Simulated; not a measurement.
Timings for CH4FSi2: PBE, CCSD(T) and more

CH4FSi2 (SMILES FC(=[SiH2])[SiH2+]) has 8 atoms, and is taken here with a charge of +1 and with spin multiplicity 1. A run at the CCSD(T)/def2-TZVPP level (202 basis functions) needed 60 s, on 2 threads of an Arm Neoverse V1.

Neighbour distances: Si–C 1.77 Å, C–F 1.33 Å, Si–H 1.47 Å. Single points, run with an electronic-structure code. Settings: def2-TZVPP (202 functions). Hardware for each run: 2 threads of an Arm Neoverse V1.

Method     Energy (hartree)  Correlation energy (hartree)  HOMO–LUMO gap (eV)  Wall time  Notes
PBE-D4     −718.60701        –                             –                   2.4 s
r²SCAN-D4  −718.92591        –                             –                   4.7 s
B3LYP-D4   −719.10145        –                             –                   3.0 s
PBE0-D4    −718.65941        –                             4.36                3.4 s
ωB97M-V    −718.95699        –                             –                   11 s
CCSD(T)    −717.90991        −0.67918                      –                   60 s       12 frozen orbitals

At the same numerical settings on the same kind of machine, r²SCAN-D4 took about 1.9 times as long as PBE-D4, ωB97M-V about 4.4 times and CCSD(T) about 25 times.

The CCSD(T) run was launched with:
    dft run in.yaml --threads 2 --pin off --events-out ev --progress --plain --max-ram 4352MiB

Times are wall-clock times, each measured once on a host shared with other jobs, which makes it rough. The program was a development build of December 2026, and later builds may differ in speed. Unless noted, its times include a search for a lower state from other starts. The results hold for the settings shown, and need not be converged.
